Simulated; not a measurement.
# C2H6FSi at 9 levels of theory: results, times and hardware

C2H6FSi (SMILES [CH2][SiH](C)F) has 10 atoms, and is taken here as neutral and with spin multiplicity 2. A run at the CCSD(T)/def2-SVP level (90 basis functions) needed 80 s, on 1 thread of an Arm Neoverse V2. Every run below took under five minutes.

Neighbour distances: Si–F 1.61 Å, Si–C 1.83 to 1.86 Å, Si–H 1.49 Å, C–H 1.09 Å. Single points, computed with an electronic-structure code. Settings: def2-SVP (90 functions); unrestricted. Each run used 1 thread of an Arm Neoverse V2.

| Method | Energy (hartree) | Correlation energy (hartree) | Wall time | Notes |
| --- | --- | --- | --- | --- |
| PBE | −468.57153 | – | 9.3 s |  |
| revPBE | −468.81554 | – | 9.6 s |  |
| r²SCAN | −468.82395 | – | 22 s |  |
| HF | −467.40799 | – | 3.6 s |  |
| B3LYP | −468.96325 | – | 13 s |  |
| CAM-B3LYP | −468.87225 | – | 15 s |  |
| PBE0 | −468.62421 | – | 13 s |  |
| MP2 | −467.94738 | −0.53939 | 3.9 s | 8 frozen orbitals |
| CCSD(T) | −468.00813 | −0.60014 | 80 s | 8 frozen orbitals |

No ratio to PBE is drawn for the higher levels, because of different settings or searches for a lower state. MP2 gives 90 % of the correlation energy of CCSD(T).

The CCSD(T) run was launched with `dft run molecule.yaml --threads 1 --pin off --max-ram 2610MiB --events-out events.jsonl --progress --plain --runs-dir runs`.

Times are wall-clock times, each measured once on a shared host, where other jobs can slow it. The times of the program are those of a development build of December 2026. Unless noted, its times include a search for a lower state from other starts. Results belong to these settings; their convergence is not shown here.
